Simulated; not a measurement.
# The cost of calculations on Si3N2H9

Si3N2H9 has 14 atoms, and is taken here as neutral and with spin multiplicity 2. A run at the CCSD(T)/def2-TZVPP level (314 basis functions) finished in 17 s, on one NVIDIA H100 GPU and 4 threads of an AMD EPYC 7R13 (Zen 3). Every run below took under a minute.

Neighbour distances: Si–N 1.73 Å, Si–H 1.48 to 1.50 Å, N–H 1.01 Å. The geometry need not be a minimum. Single points, run with an electronic-structure code. Settings: unrestricted. Hardware for each run: one NVIDIA H100 GPU and 4 threads of an AMD EPYC 7R13 (Zen 3).

| Method | Basis | Energy (hartree) | Correlation energy (hartree) | Wall time | Notes |
| --- | --- | --- | --- | --- | --- |
| LDA | def2-TZVPP (314 functions) | −979.07287 | – | 12 s |  |
| PBE-D4 | def2-TZVPP (314 functions) | −982.92748 | – | 12 s |  |
| B97M-V | def2-TZVPP (314 functions) | −983.27603 | – | 13 s |  |
| r²SCAN-D4 | def2-TZVPP (314 functions) | −983.37997 | – | 13 s |  |
| B3LYP-D4 | def2-TZVPP (314 functions) | −983.61229 | – | 13 s |  |
| PBE0-D4 | def2-TZVPP (314 functions) | −983.02721 | – | 38 s |  |
| ωB97M-V | def2-TZVPP (314 functions) | −983.39499 | – | 11 s |  |
| PBE-QIDH | def2-TZVPP (314 functions) | −982.75008 | – | 4.2 s | 17 frozen orbitals |
| MP2 | def2-QZVPP (594 functions) | −981.95653 | −0.83420 | 9.5 s | 17 frozen orbitals |
| RPA@PBE | def2-TZVPP (314 functions) | −982.39988 | −1.38799 | 5.5 s | 17 frozen orbitals |
| CCSD(T) | def2-TZVPP (314 functions) | −981.96167 | −0.87308 | 17 s | 17 frozen orbitals |

No ratio to PBE-D4/def2-TZVPP is drawn for the higher levels, because of different settings or searches for a lower state.

The CCSD(T)/def2-TZVPP run was launched with `dft run in.yaml --threads 4 --pin off --events-out ev --progress --plain --max-ram 66560MiB --backend cuda --devices 0, --max-vram 37GiB`.

Each time is the wall time of a single run on a host shared with other jobs, which makes it rough. Other jobs may have used the GPU too. The times of the program are those of a development build of December 2026. Unless noted, its times include a search for a lower state from other starts. The results hold for the settings shown, and need not be converged.
